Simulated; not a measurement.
# How long does CCSD(T) take for C3H6ClFSi?

C3H6ClFSi (SMILES C=CC[SiH](F)Cl) has 12 atoms, and is taken here as neutral and with spin multiplicity 1. A run at the CCSD(T)/def2-TZVPP level (292 basis functions) finished in 12 s, on one NVIDIA H100 GPU and 2 threads of an AMD EPYC 7R13 (Zen 3).

Neighbour distances include: Si–Cl 2.04 Å, Si–F 1.59 Å, Si–C 1.86 Å, C–C 1.33 to 1.49 Å. Single points, run with an electronic-structure code. Each one ran with one NVIDIA H100 GPU and 2 threads of an AMD EPYC 7R13 (Zen 3).

| Method | Basis | Energy (hartree) | Correlation energy (hartree) | HOMO–LUMO gap (eV) | Dipole (D) | Wall time | Notes |
| --- | --- | --- | --- | --- | --- | --- | --- |
| PBE-D4 | def2-TZVPP (292 functions) | −967.09701 | – | 5.20 | 1.67 | 3.1 s | also forces |
| r²SCAN-D4 | def2-TZVPP (292 functions) | −967.52004 | – | 5.65 | 1.71 | 3.4 s | also forces |
| B3LYP-D4 | def2-TZVPP (292 functions) | −967.74481 | – | 6.88 | 1.75 | 4.9 s | also forces |
| PBE0-D4 | def2-TZVPP (292 functions) | −967.18008 | – | 7.31 | – | 3.3 s |  |
| ωB97X-V | def2-TZVPP (292 functions) | −967.50588 | – | 11.83 | – | 6.5 s |  |
| B2PLYP | def2-TZVPP (292 functions) | −967.27600 | – | – | – | 5.5 s | 14 frozen orbitals |
| MP2 | def2-QZVPP (548 functions) | −966.36563 | −1.13627 | – | – | 8.0 s | 14 frozen orbitals |
| CCSD(T) | def2-TZVPP (292 functions) | −966.34411 | −1.14682 | – | – | 12 s | 14 frozen orbitals |

No ratio to PBE-D4/def2-TZVPP is drawn for the higher levels, because of different settings or a GPU on a shared host.

The CCSD(T)/def2-TZVPP run was launched with `dft run in.yaml --threads 2 --pin off --events-out ev --progress --plain --max-ram 22528MiB --backend cuda --devices 0, --max-vram 18GiB`.

Each time is the wall time of a single run on a host shared with other jobs, which makes it rough. Other jobs may have used the GPU too. The times of the program are those of a development build of December 2026. Unless noted, its times include a search for a lower state from other starts. Results belong to these settings; their convergence is not shown here.
